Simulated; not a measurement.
# How long does CCSD(T) take for CH6N2SeSi?

CH6N2SeSi (SMILES N=C(N)[Se][SiH3]) has 11 atoms, and is taken here as neutral and with spin multiplicity 1. A run at the CCSD(T)/def2-TZVPP level (267 basis functions) took 7.0 min, on 4 threads of an Intel Xeon at 2.5 GHz.

Neighbour distances include: Si–Se 2.28 Å, C–Se 1.97 Å, C–N 1.26 to 1.36 Å, Si–H 1.48 to 1.49 Å. Single points, computed with an electronic-structure code. Each run used 4 threads of an Intel Xeon at 2.5 GHz.

| Method | Basis | Energy (hartree) | Correlation energy (hartree) | HOMO–LUMO gap (eV) | Dipole (D) | Wall time | Notes |
| --- | --- | --- | --- | --- | --- | --- | --- |
| PBE-D4 | def2-TZVPP (267 functions) | −2841.67062 | – | 4.51 | 1.59 | 11 s | also forces |
| r²SCAN-D4 | def2-TZVPP (267 functions) | −2842.23425 | – | 5.02 | 1.63 | 17 s | also forces |
| PBE0-D4 | def2-TZVPP (267 functions) | −2841.77959 | – | 6.55 | – | 14 s |  |
| ωB97M-V | def2-TZVPP (267 functions) | −2842.13220 | – | 10.52 | 1.71 | 39 s | also forces |
| ωB97X-V | def2-TZVPP (267 functions) | −2842.03583 | – | 10.89 | – | 26 s |  |
| B2PLYP | def2-TZVPP (267 functions) | −2841.72928 | – | – | – | 23 s | 17 frozen orbitals |
| MP2 | def2-QZVPP (510 functions) | −2840.50924 | −1.32859 | – | – | 68 s | 17 frozen orbitals |
| CCSD(T) | def2-TZVPP (267 functions) | −2840.17034 | −1.05281 | – | – | 7.0 min | 17 frozen orbitals |

With matching settings and hardware, r²SCAN-D4/def2-TZVPP took about 1.6 times as long as PBE-D4/def2-TZVPP, and ωB97M-V/def2-TZVPP about 3.7 times. No ratio to PBE-D4/def2-TZVPP is drawn for the other higher levels, since the runs differ in settings.

The CCSD(T)/def2-TZVPP run was launched with `dft run in.yaml --threads 4 --pin off --events-out ev --progress --plain --max-ram 10444MiB`.

Each time is the wall time of a single run on a shared host, where other jobs can slow it. The times of the program are those of a development build of December 2026. Unless noted, its times include a search for a lower state from other starts. The results hold for the settings shown, and need not be converged.
